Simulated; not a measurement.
# The cost of calculations on GeSi3H9O3F

GeSi3H9O3F has 17 atoms, and is taken here with a charge of −1 and with spin multiplicity 2. A run at the B3LYP5/x2c-TZVPPall level (424 basis functions) finished in 4.2 s, on one NVIDIA H100 GPU and 4 threads of an AMD EPYC 7R13 (Zen 3). Every run below took under ten seconds.

Neighbour distances: Ge–F 1.71 Å, Ge–O 1.73 Å, Si–O 1.65 Å, Si–H 1.48 to 1.49 Å. Single points, run with an electronic-structure code.
- B3LYP5 (6-31G*, 160 functions; unrestricted): 6.0 s on 4 threads of an AMD EPYC 7R13 (Zen 3); energy −3275.91249 hartree
- B3LYP5 (x2c-TZVPPall, 424 functions; unrestricted): 4.2 s on one NVIDIA H100 GPU and 4 threads of an AMD EPYC 7R13 (Zen 3); energy −3300.35200 hartree
- ωB97X-V (pcseg-2, 391 functions; restricted open-shell; also forces): 9.5 s on one NVIDIA H100 GPU and 4 threads of an AMD EPYC 7R13 (Zen 3); energy −3276.41362 hartree

No ratio to B3LYP5/6-31G* is drawn for B3LYP5/x2c-TZVPPall or ωB97X-V/pcseg-2, since the runs differ in hardware and settings.

The B3LYP5/x2c-TZVPPall run was launched with `dft run in.yaml --threads 4 --pin off --events-out ev --progress --plain --max-ram 66560MiB --backend cuda --devices 0, --max-vram 37GiB`.

Each time is the wall time of a single run on a shared host, where other jobs can slow it. Other jobs may have used the GPU too. The program was a development build of December 2026, and later builds may differ in speed. Unless noted, its times include a search for a lower state from other starts. Results belong to these settings; their convergence is not shown here.
